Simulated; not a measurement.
# The cost of calculations on C2H3AlFLi

C2H3AlFLi has 8 atoms, and is taken here as neutral and with spin multiplicity 1. A run at the r²SCAN-D4/def2-SVP level (84 basis functions) finished in 2.0 s, on 2 threads of an Intel Xeon at 2.5 GHz (Skylake/Cascade Lake). Every run below took under ten seconds.

Neighbour distances include: Al–F 1.65 Å, Al–C 2.03 Å, Li–Al 2.56 Å, C–C 1.21 Å. Single points, run with an electronic-structure code. Hardware for each run: 2 threads of an Intel Xeon at 2.5 GHz (Skylake/Cascade Lake).
- r²SCAN-D4 (def2-SVP, 84 functions; no search from other starts): 2.0 s; energy −427.50482 hartree
- HF (STO-3G, 32 functions): 0.35 s; energy −420.93132 hartree

No ratio is drawn from the two times, since the runs differ in settings.

The r²SCAN-D4/def2-SVP run was launched with `dft run input.yaml --threads 2 --pin off --max-ram 4350MiB --events-out events.jsonl --progress --plain --runs-dir runs`.

Times are wall-clock times, each measured once on a host shared with other jobs, which makes it rough. The program was a development build of December 2026, and later builds may differ in speed. Unless noted, its times include a search for a lower state from other starts. Results belong to these settings; their convergence is not shown here.
